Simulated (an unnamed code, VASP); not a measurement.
# BaMgH4: PBEsol and r²SCAN

The system is a periodic cell of composition BaMgH4. A relaxation of cell and atoms at the r²SCAN+rVV10 level (6 atoms, 6×6×6 k mesh) finished in 56 min in VASP, with 1 MPI rank on an Intel Xeon.

Starting cell: 6 atoms, edges of 5.128 Å, angles of 95.8°, 116.8° and 116.5°, 16.60 Å³ per atom. Relaxation of cell and atoms, run with VASP 6.6.1. Settings: plane waves to 660 eV with PAW (Ba_sv, H, Mg); a 6×6×6 k mesh; no spin polarisation. r²SCAN+rVV10 took 56 min with 1 MPI rank on an Intel Xeon. Result: relaxed volume 17.31 Å³/atom, gap 3.46 eV.

The time of r²SCAN+rVV10 includes a first relaxation with PBE, which took 5.1 min.

Starting cell: 12 atoms, space group P1, edges of 5.169, 5.050 and 10.182 Å, angles of 95.9°, 117.2° and 116.3°, 16.31 Å³ per atom. Relaxation of cell and atoms, run with the unnamed code. Settings: plane waves to 420 eV with PAW; a 4×4×4 k mesh; no spin polarisation; PBEsol. Result: relaxed volume 13.14 Å³/atom, gap 2.56 eV.

Each step of the r²SCAN+rVV10 run was launched with `mpirun -np 1 vasp_std > vasp.out`.

Each time is the wall time of a single run on a host shared with other jobs, which makes it rough. The unnamed code was a development build of December 2026. Gaps are read on the k mesh, which can miss the band edges. The results hold for the settings shown, and need not be converged.
